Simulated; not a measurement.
# How long does CCSD(T) take for C3H6AlBrO?

C3H6AlBrO has 12 atoms, and is taken here as neutral and with spin multiplicity 1. A run at the CCSD(T)/def2-SVP level (136 basis functions) finished in 27 s, on 2 threads of an Intel Xeon Platinum 8375C (Ice Lake). Every run below took under a minute.

Neighbour distances include: Al–Br 2.27 Å, Al–O 1.71 Å, Al–C 1.94 Å, C–O 1.35 Å. Single points, computed with an electronic-structure code. Each run used 2 threads of an Intel Xeon Platinum 8375C (Ice Lake).
- MP2 (def2-TZVPP, 298 functions; 18 frozen orbitals): 9.9 s; energy −3007.57481 hartree, correlation energy −1.07799 hartree
- CCSD(T) (def2-SVP, 136 functions; 18 frozen orbitals): 27 s; energy −3006.82290 hartree, correlation energy −0.94920 hartree

No ratio is drawn from the two times, since the runs differ in settings.

Another geometry was used too. Neighbour distances include: Al–Br 2.26 Å, Al–O 1.65 Å, Al–C 1.98 Å, C–O 1.35 Å. Single point, computed with an electronic-structure code. Settings: def2-SVP (136 functions); no search from other starts. r²SCAN-D4 took 2.2 s on 2 threads of an Intel Xeon Platinum 8375C (Ice Lake). Result: energy −3009.16605 hartree, HOMO–LUMO gap 4.98 eV.

The CCSD(T)/def2-SVP run was launched with `dft run input.yaml --threads 2 --pin off --max-ram 5220MiB --events-out events.jsonl --progress --plain --runs-dir runs`.

Times are wall-clock times, each measured once on a shared host, where other jobs can slow it. The program was a development build of December 2026, and later builds may differ in speed. Unless noted, its times include a search for a lower state from other starts. Results belong to these settings; their convergence is not shown here.
